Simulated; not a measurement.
# How long does PBE0 take for Mg3H3?

Mg3H3 has 6 atoms, and is taken here with a charge of −1 and with spin multiplicity 3, which need not be its ground state. A run at the PBE0-D4/def2-TZVPD level (132 basis functions) took 2.5 s, on 4 threads of an Arm Neoverse V2.

Neighbour distances: Mg–Mg 2.80 to 3.01 Å, Mg–H 1.72 to 1.91 Å. Single points, run with an electronic-structure code. Settings: def2-TZVPD (132 functions); unrestricted; no search from other starts. Each run used 4 threads of an Arm Neoverse V2.
- PBE-D4 (started from an earlier run): 1.4 s; energy −601.64266 hartree
- r²SCAN-D4 (started from an earlier run): 3.8 s; energy −601.93346 hartree
- PBE0-D4: 2.5 s; energy −601.70051 hartree

No ratio to PBE-D4 is drawn for r²SCAN-D4 or PBE0-D4, because of different settings or a start from an earlier run. The highest filled level lies above zero in at least one run, where the extra charge is then held only by the finite basis.

The PBE0-D4 run was launched with `dft run in.yaml --threads 4 --pin off --events-out ev --progress --plain --max-ram 3916MiB`.

Times are wall-clock times, each measured once on a shared host, where other jobs can slow it. The program was a development build of December 2026, and later builds may differ in speed. The results hold for the settings shown, and need not be converged.
